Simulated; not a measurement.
# La5Zn2Sn: results and run times by method

The system is a crystal of composition La5Zn2Sn. A relaxation of cell and atoms at the r²SCAN level (16 atoms, 5×5×5 k mesh) needed 8.6 min, on 6 threads of an Arm Neoverse N1.

Starting cell: 16 atoms, space group I4/mcm, edges of 9.276 Å, angles of 126.7°, 126.7° and 78.8°, 31.06 Å³ per atom. Relaxations of cell and atoms, run with an electronic-structure code. Settings: a 5×5×5 k mesh; no spin polarisation. Hardware for each run: 6 threads of an Arm Neoverse N1.
- LDA (plane waves to 420 eV with PAW (an earlier set)): 6.1 min; relaxed volume 27.90 Å³/atom, no gap
- PBE (plane waves to 420 eV with PAW (an earlier set)): 5.2 min; relaxed volume 30.80 Å³/atom, no gap
- r²SCAN (plane waves to 500 eV with PAW (an earlier set)): 8.6 min; relaxed volume 30.80 Å³/atom, no gap

No ratio to PBE is drawn for r²SCAN, since the runs differ in settings.

The r²SCAN run was launched with `dft run input.yaml --threads 6 --pin off --max-ram 14336MiB --backend cpu --events-out ev --progress --plain --runs-dir out`.

Times are wall-clock times, each measured once on a host shared with other jobs, which makes it rough. The times of the program are those of a development build of December 2026. The results hold for the settings shown, and need not be converged.
